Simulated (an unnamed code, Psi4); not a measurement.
# Timings for Li4H4: PBE, CCSD(T) and more

Li4H4 has 8 atoms, and is taken here as neutral and with spin multiplicity 1. A run at the CCSD(T)/def2-TZVPD level (104 basis functions) needed 2.1 s in the unnamed code, on 4 threads of an Arm Neoverse V1, building on an earlier run.

Neighbour distances: Li–Li 2.49 Å, Li–H 1.83 Å. Single points, run with the unnamed code. Settings: no search from other starts. Hardware for each run: 4 threads of an Arm Neoverse V1.

| Method | Basis | Energy (hartree) | Correlation energy (hartree) | HOMO–LUMO gap (eV) | Wall time | Notes |
| --- | --- | --- | --- | --- | --- | --- |
| PBE-D4 | def2-TZVP (80 functions) | −32.41897 | – | 4.54 | 0.60 s | started from an earlier run; also forces |
| B97M-V | def2-TZVP (80 functions) | −32.65920 | – | 5.09 | 2.2 s | started from an earlier run |
| r²SCAN-D4 | def2-TZVP (80 functions) | −32.49944 | – | 5.46 | 1.1 s | started from an earlier run |
| HF | 6-31G (44 functions) | −32.12938 | – | 10.51 | 0.15 s |  |
| HSE06-D4 | def2-TZVP (80 functions) | −32.43703 | – | 5.52 | 0.60 s | started from an earlier run |
| LC-ωPBE | def2-TZVP (80 functions) | −32.48512 | – | 10.30 | 0.60 s | started from an earlier run |
| ωB97X-V | def2-TZVP (80 functions) | −32.51069 | – | 9.94 | 2.0 s | started from an earlier run |
| B2PLYP | def2-TZVP (80 functions) | −32.48405 | – | – | 0.70 s | no frozen orbitals; started from an earlier run |
| MP2 | def2-TZVP (80 functions) | −32.37599 | −0.22059 | – | 0.20 s | no frozen orbitals; started from an earlier run |
| RPA@PBE | def2-TZVP (80 functions) | −32.63079 | −0.49157 | – | 0.80 s | no frozen orbitals; started from an earlier run |
| CCSD(T) | def2-TZVPD (104 functions) | −32.43736 | −0.27658 | – | 2.1 s | no frozen orbitals; started from an earlier run |

No ratio to PBE-D4/def2-TZVP is drawn for the higher levels, since the runs differ in settings.

Another geometry was used too. Neighbour distances: Li–Li 2.42 Å, Li–H 1.82 to 1.84 Å. Single points, run with Psi4 1.11.

| Method | Basis | Energy (hartree) | Correlation energy (hartree) | HOMO–LUMO gap (eV) | Dipole (D) | Notes |
| --- | --- | --- | --- | --- | --- | --- |
| SVWN5 | def2-SVPD (80 functions) | −31.89927 | – | 4.44 | 0.05 |  |
| r²SCAN | def2-TZVP (80 functions) | −32.49647 | – | 5.61 | 0.06 | also forces |
| PBE0 | def2-TZVP (80 functions) | −32.43767 | – | 6.38 | 0.06 | also forces |
| DSD-PBEP86 | def2-TZVP (80 functions) | −32.41554 | – | – | – | no frozen orbitals; density fitting for correlation |
| MP3 | def2-TZVP (80 functions) | −32.41048 | −0.25668 | – | – | no frozen orbitals |
| CCSD(T) | def2-TZVP (80 functions) | −32.41977 | −0.26597 | – | – | no frozen orbitals |

No ratio to SVWN5/def2-SVPD is drawn for the higher levels, since the runs differ in hardware or settings.

The CCSD(T)/def2-TZVPD run was launched with `dft run in.yaml --threads 4 --pin off --events-out ev --progress --plain --max-ram 3916MiB`.

Each time is the wall time of a single run on a host shared with other jobs, which makes it rough. The times of the unnamed code are those of a development build of December 2026. Results belong to these settings; their convergence is not shown here.
